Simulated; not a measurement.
# C3H9ClGe: results and run times by method

C3H9ClGe (SMILES CC(Cl)[CH2][GeH3]) has 14 atoms, and is taken here as neutral and with spin multiplicity 1. A run at the CCSD(T)/def2-SVP level (137 basis functions) needed 80 s, on 2 threads of an AMD EPYC (Zen 3).

Neighbour distances include: Ge–C 1.98 Å, C–Cl 1.83 Å, C–C 1.52 Å, Ge–H 1.54 to 1.55 Å. Single points, computed with an electronic-structure code. Each one ran with 2 threads of an AMD EPYC (Zen 3).

| Method | Basis | Energy (hartree) | Correlation energy (hartree) | Wall time | Notes |
| --- | --- | --- | --- | --- | --- |
| MP2 | def2-TZVPP (309 functions) | −2654.74830 | −0.98574 | 34 s | 17 frozen orbitals |
| CCSD(T) | def2-SVP (137 functions) | −2654.10353 | −0.89109 | 80 s | 17 frozen orbitals |

No ratio is drawn from the two times, since the runs differ in settings.

Another geometry was used too. Neighbour distances include: Ge–C 1.98 Å, C–Cl 1.79 Å, C–C 1.52 Å, Ge–H 1.49 to 1.50 Å. Single point, run with an electronic-structure code. Settings: def2-SVP (137 functions); no search from other starts. r²SCAN-D4 took 7.5 s on 2 threads of an AMD EPYC (Zen 3). Result: energy −2656.32889 hartree, HOMO–LUMO gap 7.40 eV.

The CCSD(T)/def2-SVP run was launched with `dft run input.yaml --threads 2 --pin off --max-ram 5220MiB --events-out events.jsonl --progress --plain --runs-dir runs`.

Times are wall-clock times, each measured once on a shared host, where other jobs can slow it. The program was a development build of December 2026, and later builds may differ in speed. Unless noted, its times include a search for a lower state from other starts. Results belong to these settings; their convergence is not shown here.
